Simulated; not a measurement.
# How long does CCSD(T) take for CHAlNSe?

CHAlNSe (SMILES N#[C][AlH][Se]) has 5 atoms, and is taken here as neutral and with spin multiplicity 2. A run at the CCSD(T)/def2-SVP level (83 basis functions) finished in 28 s, on 1 thread of an Arm Neoverse V1. Every run below took under five minutes.

Neighbour distances: Al–Se 2.29 Å, Al–C 1.94 Å, C–N 1.16 Å, Al–H 1.57 Å. Single points, computed with an electronic-structure code. Settings: unrestricted. Hardware for each run: 1 thread of an Arm Neoverse V1.
- PBE0 (def2-TZVPD, 183 functions; also forces): 71 s; energy −2736.97835 hartree, dipole 3.23 D
- MP2 (def2-TZVPP, 166 functions; 16 frozen orbitals): 32 s; energy −2735.38780 hartree, correlation energy −0.63935 hartree
- CCSD(T) (def2-SVP, 83 functions; 16 frozen orbitals): 28 s; energy −2734.83236 hartree, correlation energy −0.57641 hartree

No ratio to PBE0/def2-TZVPD is drawn for MP2/def2-TZVPP or CCSD(T)/def2-SVP, since the runs differ in settings.

Another geometry was used too. Neighbour distances: Al–Se 2.27 Å, Al–C 1.99 Å, C–N 1.15 Å, Al–H 1.54 Å. Single point, computed with an electronic-structure code. Settings: def2-SVP (83 functions); unrestricted; no search from other starts. r²SCAN-D4 took 6.3 s on 1 thread of an Arm Neoverse V1. Result: energy −2736.91315 hartree.

The CCSD(T)/def2-SVP run was launched with `dft run input.yaml --threads 1 --pin off --max-ram 2610MiB --events-out events.jsonl --progress --plain --runs-dir runs`.

Each time is the wall time of a single run on a shared host, where other jobs can slow it. The times of the program are those of a development build of December 2026. Unless noted, its times include a search for a lower state from other starts. Results belong to these settings; their convergence is not shown here.
